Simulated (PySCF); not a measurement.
# C7H12OSi at 2 levels of theory: results, times and hardware

C7H12OSi (SMILES CC(C)OC1=CC=C[SiH2]1) has 21 atoms, and is taken here as neutral and with spin multiplicity 1. An NMR calculation at the PBE0/pcSseg-1 level (220 basis functions) finished in 25 s in PySCF, on 1 thread of an AMD EPYC 9R45 (Zen 5). Every run below took under a minute.

Neighbour distances include: Si–C 1.86 to 1.91 Å, C–O 1.34 to 1.42 Å, C–C 1.35 to 1.52 Å, Si–H 1.50 Å. NMR calculations, run with PySCF 2.14.0 (with in-house routines). Settings: pcSseg-1 (220 functions); density fitting. Each one ran with 1 thread of an AMD EPYC 9R45 (Zen 5).
- PBE: 36 s; mean C shielding 80.9 ppm, mean H shielding 27.94 ppm, HOMO–LUMO gap 2.80 eV
- PBE0 (also field gradients and a triplet excitation): 25 s; mean C shielding 84.4 ppm, mean H shielding 28.03 ppm, HOMO–LUMO gap 4.66 eV

No ratio is drawn from the two times, since the runs differ in settings.

Times are wall-clock times, each measured once on a shared host, where other jobs can slow it. Results belong to these settings; their convergence is not shown here.
